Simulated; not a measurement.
# C5H8BrF: results and run times by method

C5H8BrF (SMILES FC1(Br)CCCC1) has 15 atoms, and is taken here as neutral and with spin multiplicity 1. A run at the CCSD(T)/def2-SVP level (156 basis functions) needed 2.6 min, on 2 threads of an Arm Neoverse V1. Every run below took under five minutes.

Neighbour distances: C–Br 2.00 Å, C–F 1.36 Å, C–C 1.52 to 1.56 Å, C–H 1.10 to 1.11 Å. Single points, run with an electronic-structure code. Each run used 2 threads of an Arm Neoverse V1.
- MP2 (def2-TZVPP, 346 functions; 15 frozen orbitals): 30 s; energy −2867.34215 hartree, correlation energy −1.37541 hartree
- CCSD(T) (def2-SVP, 156 functions; 15 frozen orbitals): 2.6 min; energy −2866.51794 hartree, correlation energy −1.20371 hartree

No cost ratio is given, since the runs differ in settings.

Another geometry was used too. Neighbour distances: C–Br 1.98 Å, C–F 1.36 Å, C–C 1.52 to 1.55 Å, C–H 1.09 Å. Single point, computed with an electronic-structure code. Settings: def2-SVP (156 functions); no search from other starts. r²SCAN-D4 took 6.0 s on 2 threads of an Arm Neoverse V1. Result: energy −2868.65432 hartree, HOMO–LUMO gap 5.98 eV.

The CCSD(T)/def2-SVP run was launched with `dft run input.yaml --threads 2 --pin off --max-ram 5220MiB --events-out events.jsonl --progress --plain --runs-dir runs`.

Times are wall-clock times, each measured once on a shared host, where other jobs can slow it. The program was a development build of December 2026, and later builds may differ in speed. Unless noted, its times include a search for a lower state from other starts. The results hold for the settings shown, and need not be converged.
